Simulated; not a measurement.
# The cost of calculations on C5H10F3NO2

C5H10F3NO2 (SMILES CN(C)C.O=C(O)C(F)(F)F) has 21 atoms, and is taken here as neutral and with spin multiplicity 1. A geometry optimisation at the PBE0-D4/def2-TZVP level (401 basis functions) took 4.4 min, on 8 threads of an Arm Neoverse V2. Every run below took under five minutes.

Neighbour distances at the start include: C–F 1.34 to 1.36 Å, C–O 1.21 to 1.35 Å, C–N 1.45 Å, C–C 1.55 Å. No bond of normal length joins C3H9N and C2HF3O2, which come within 2.52 Å. Geometry optimisation, run with an electronic-structure code. Settings: def2-TZVP (401 functions). PBE0-D4 took 4.4 min on 8 threads of an Arm Neoverse V2. Result: energy −700.85102 hartree, dipole 2.68 D.

Neighbour distances at the start include: C–F 1.34 Å, C–O 1.22 to 1.36 Å, C–N 1.46 Å, C–C 1.55 Å. No bond of normal length joins C3H9N and C2HF3O2, which come within 2.01 Å. Geometry optimisation, run with an electronic-structure code. Settings: def2-SVP (204 functions). PBE-D4 took 23 s on 8 threads of an Arm Neoverse V2. Result: energy −700.02015 hartree, dipole 2.59 D.

The PBE0-D4/def2-TZVP run was launched with `dft run input.yaml --threads 8 --pin off --max-ram 22528MiB --backend cpu --events-out ev --progress --plain --runs-dir out`.

Times are wall-clock times, each measured once on a host shared with other jobs, which makes it rough. The program was a development build of December 2026, and later builds may differ in speed. Unless noted, its times include a search for a lower state from other starts. The results hold for the settings shown, and need not be converged.
